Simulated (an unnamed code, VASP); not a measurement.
# Cs5PbSn4Br15: PBEsol and HSE06

The system is an interface cell of composition Cs5PbSn4Br15. A run at the HSE06 level (25 atoms, 4×4×1 k mesh) needed 22 s in the unnamed code, on one NVIDIA GB200 GPU and 8 threads of an Arm Neoverse V2.

Cell: 25 atoms, edges of 5.882, 5.882 and 28.734 Å, angles of 90°. Single point with forces, populations and analysis of states, computed with the unnamed code. Settings: plane waves to 420 eV with PAW; a 4×4×1 k mesh; no spin polarisation. HSE06 took 22 s on one NVIDIA GB200 GPU and 8 threads of an Arm Neoverse V2. Result: gap 1.27 eV, largest force 0.012 eV/Å.

The cell is the same as above. Single point with forces and stress, run with VASP 6.6.1. Settings: plane waves to 400 eV with PAW (Br, Cs_sv, Pb_d, Sn_d); a 5×5×1 k mesh; no spin polarisation. PBEsol result: gap 1.73 eV, largest force 0.005 eV/Å.

The HSE06 run was launched with `dft run in.yaml --threads 8 --pin off --max-ram 118750MiB --runs-dir r --events-out ev --progress --plain --backend cuda --devices 0, --max-vram 170GiB`.

Each time is the wall time of a single run on a host shared with other jobs, which makes it rough. Other jobs may have used the GPU too. The unnamed code was a development build of December 2026, and later builds may differ in speed. Gaps lie between the cell's highest filled and lowest empty level on the k mesh. Results belong to these settings; their convergence is not shown here.
